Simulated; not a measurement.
# ZnGaSiHF at 2 levels of theory: results, times and hardware

ZnGaSiHF has 5 atoms, and is taken here as neutral and with spin multiplicity 2. A run at the r²SCAN-D4/def2-SVP level (100 basis functions) finished in 10 s, on 2 threads of an Arm Neoverse V2. Every run below took under a minute.

Neighbour distances: Zn–Si 2.37 Å, Ga–F 1.92 Å, Zn–H 1.90 Å. No bond of normal length joins GaF and ZnSiH, which come within 2.53 Å. Single points, run with an electronic-structure code. Settings: unrestricted. Hardware for each run: 2 threads of an Arm Neoverse V2.
- r²SCAN-D4 (def2-SVP, 100 functions; no search from other starts): 10 s; energy −4093.33839 hartree
- HF (STO-3G, 51 functions): 44 s; energy −4042.54243 hartree

No ratio is drawn from the two times, since the runs differ in settings. ⟨S²⟩ of the unrestricted determinant reaches 2.74, against 0.75 for a pure spin state.

The r²SCAN-D4/def2-SVP run was launched with `dft run input.yaml --threads 2 --pin off --max-ram 4350MiB --events-out events.jsonl --progress --plain --runs-dir runs`.

Each time is the wall time of a single run on a host shared with other jobs, which makes it rough. The times of the program are those of a development build of December 2026. Unless noted, its times include a search for a lower state from other starts. Results belong to these settings; their convergence is not shown here.
